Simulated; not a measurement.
# The cost of calculations on NaSiH2SF

NaSiH2SF (SMILES F[SiH]1[Na-][SH+]1) has 6 atoms, and is taken here as neutral and with spin multiplicity 1. A run at the r²SCAN-D4/def2-SVP level (75 basis functions) needed 2.9 s, on 1 thread of an Arm Neoverse V1. Every run below took under ten seconds.

Neighbour distances include: Si–S 2.22 Å, Na–S 2.91 Å, Na–Si 2.72 Å, Si–F 1.65 Å. Single points, run with an electronic-structure code. Each run used 1 thread of an Arm Neoverse V1.

| Method | Basis | Energy (hartree) | Wall time | Notes |
| --- | --- | --- | --- | --- |
| r²SCAN-D4 | def2-SVP (75 functions) | −950.61843 | 2.9 s | no search from other starts |
| HF | STO-3G (34 functions) | −937.82765 | 0.18 s |  |

No cost ratio is given, since the runs differ in settings.

The r²SCAN-D4/def2-SVP run was launched with `dft run input.yaml --threads 1 --pin off --max-ram 2610MiB --events-out events.jsonl --progress --plain --runs-dir runs`.

Times are wall-clock times, each measured once on a host shared with other jobs, which makes it rough. The times of the program are those of a development build of December 2026. Unless noted, its times include a search for a lower state from other starts. Results belong to these settings; their convergence is not shown here.
